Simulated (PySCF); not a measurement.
# The cost of calculations on C8H7ClSi

C8H7ClSi (SMILES Clc1cccc2c1C=C[SiH2]2) has 17 atoms, and is taken here as neutral and with spin multiplicity 1. An NMR calculation at the PBE0/pcSseg-1 level (219 basis functions) took 1.7 min in PySCF, on 1 thread of an Intel Xeon at 2.5 GHz. Every run below took under five minutes.

Neighbour distances include: C–Cl 1.74 Å, Si–C 1.87 to 1.88 Å, C–C 1.35 to 1.47 Å, Si–H 1.49 to 1.50 Å. NMR calculations, run with PySCF 2.14.0 (with in-house routines). Settings: pcSseg-1 (219 functions); density fitting. Each one ran with 1 thread of an Intel Xeon at 2.5 GHz.

| Method | Mean C shielding (ppm) | Mean H shielding (ppm) | HOMO–LUMO gap (eV) | Wall time | Notes |
| --- | --- | --- | --- | --- | --- |
| PBE | 40.3 | 24.61 | 3.34 | 2.6 min |  |
| PBE0 | 42.2 | 24.40 | 5.13 | 1.7 min | continuum solvent, dimethylsulfoxide |

No cost ratio is given, since the runs differ in settings.

Times are wall-clock times, each measured once on a shared host, where other jobs can slow it. The results hold for the settings shown, and need not be converged.
